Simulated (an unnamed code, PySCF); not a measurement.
# What r²SCAN and CCSD(T) cost for C5H10Si

C5H10Si (SMILES C=CC=C(C)[SiH3]) has 16 atoms, and is taken here as neutral and with spin multiplicity 1. A run at the CCSD(T)/def2-SVP level (138 basis functions) needed 11 s in the unnamed code, on 2 threads of an Intel Xeon 6975P-C (Granite Rapids).

Neighbour distances: Si–C 1.88 Å, C–C 1.34 to 1.51 Å, Si–H 1.49 to 1.50 Å, C–H 1.09 to 1.10 Å. Single points, computed with the unnamed code. Each one ran with 2 threads of an Intel Xeon 6975P-C (Granite Rapids).

| Method | Basis | Energy (hartree) | Correlation energy (hartree) | Wall time | Notes |
| --- | --- | --- | --- | --- | --- |
| MP2 | def2-TZVPP (337 functions) | −485.08645 | −0.95059 | 9.0 s | 10 frozen orbitals |
| CCSD(T) | def2-SVP (138 functions) | −484.70690 | −0.88572 | 11 s | 10 frozen orbitals |

No cost ratio is given, since the runs differ in settings.

Another geometry was used too. Neighbour distances: Si–C 1.88 Å, C–C 1.33 to 1.50 Å, Si–H 1.46 to 1.47 Å, C–H 1.08 to 1.09 Å. NMR calculation with field gradients, computed with PySCF 2.14.0 (with in-house routines). Settings: pcSseg-1 (159 functions); density fitting; PBE0. Result: mean C shielding 71.9 ppm, mean H shielding 27.36 ppm, HOMO–LUMO gap 5.52 eV.

Another geometry was used too. Neighbour distances: Si–C 1.89 Å, C–C 1.33 to 1.50 Å, Si–H 1.46 to 1.47 Å, C–H 1.08 to 1.09 Å. Single point, run with the unnamed code. Settings: def2-SVP (138 functions); no search from other starts. r²SCAN-D4 took 1.6 s on 2 threads of an Intel Xeon 6975P-C (Granite Rapids). Result: energy −485.60962 hartree, HOMO–LUMO gap 4.09 eV.

The CCSD(T)/def2-SVP run was launched with `dft run input.yaml --threads 2 --pin off --max-ram 5220MiB --events-out events.jsonl --progress --plain --runs-dir runs`.

Each time is the wall time of a single run on a shared host, where other jobs can slow it. The times of the unnamed code are those of a development build of December 2026. Unless noted, its times include a search for a lower state from other starts. Results belong to these settings; their convergence is not shown here.
